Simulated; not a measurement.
# TiSiNH7O3: results and run times by method

TiSiNH7O3 has 13 atoms, and is taken here as neutral and with spin multiplicity 3, which need not be its ground state. A run at the CCSD(T)/def2-SVP level (140 basis functions) needed 6.0 s, on one NVIDIA H100 GPU and 2 threads of an AMD EPYC 7R13 (Zen 3), building on an earlier run. Every run below took under a minute.

Neighbour distances include: Ti–Si 3.37 Å, Ti–O 1.80 to 1.99 Å, Ti–N 2.13 Å, Si–N 1.77 Å. Single points, run with an electronic-structure code. Settings: unrestricted; no search from other starts.

| Method | Basis | Energy (hartree) | Correlation energy (hartree) | Wall time | Hardware | Notes |
| --- | --- | --- | --- | --- | --- | --- |
| PBE-D4 | def2-TZVP (248 functions) | −1423.17888 | – | 8.5 s | 2 threads, AMD EPYC 7R13 (Zen 3) | started from an earlier run |
| r²SCAN-D4 | def2-TZVP (248 functions) | −1423.65621 | – | 18 s | 2 threads, AMD EPYC 7R13 (Zen 3) | started from an earlier run |
| HF | 6-31G (90 functions) | −1420.38465 | – | 2.9 s | 2 threads, AMD EPYC 7R13 (Zen 3) |  |
| B3LYP-D4 | def2-TZVP (248 functions) | −1423.90745 | – | 20 s | 2 threads, AMD EPYC 7R13 (Zen 3) | started from an earlier run |
| PBE0-D4 | def2-TZVP (248 functions) | −1423.21464 | – | 21 s | 2 threads, AMD EPYC 7R13 (Zen 3) | started from an earlier run |
| r²SCANh-D4 | def2-TZVP (248 functions) | −1423.62166 | – | 29 s | 2 threads, AMD EPYC 7R13 (Zen 3) | started from an earlier run |
| MP2 | def2-TZVP (248 functions) | −1422.09203 | −1.35189 | 22 s | 2 threads, AMD EPYC 7R13 (Zen 3) | 14 frozen orbitals; started from an earlier run |
| CCSD(T) | def2-SVP (140 functions) | −1421.33494 | −1.16093 | 6.0 s | 1 × NVIDIA H100 + 2 threads, AMD EPYC 7R13 (Zen 3) | 14 frozen orbitals; started from an earlier run |

No ratio to PBE-D4/def2-TZVP is drawn for the higher levels, because of different hardware or settings or a start from an earlier run.

The CCSD(T)/def2-SVP run was launched with `dft run in.yaml --threads 2 --pin off --events-out ev --progress --plain --max-ram 32768MiB --backend cuda --devices 0, --max-vram 18GiB`.

Each time is the wall time of a single run on a shared host, where other jobs can slow it. Other jobs may have used the GPU too. The times of the program are those of a development build of December 2026. Results belong to these settings; their convergence is not shown here.
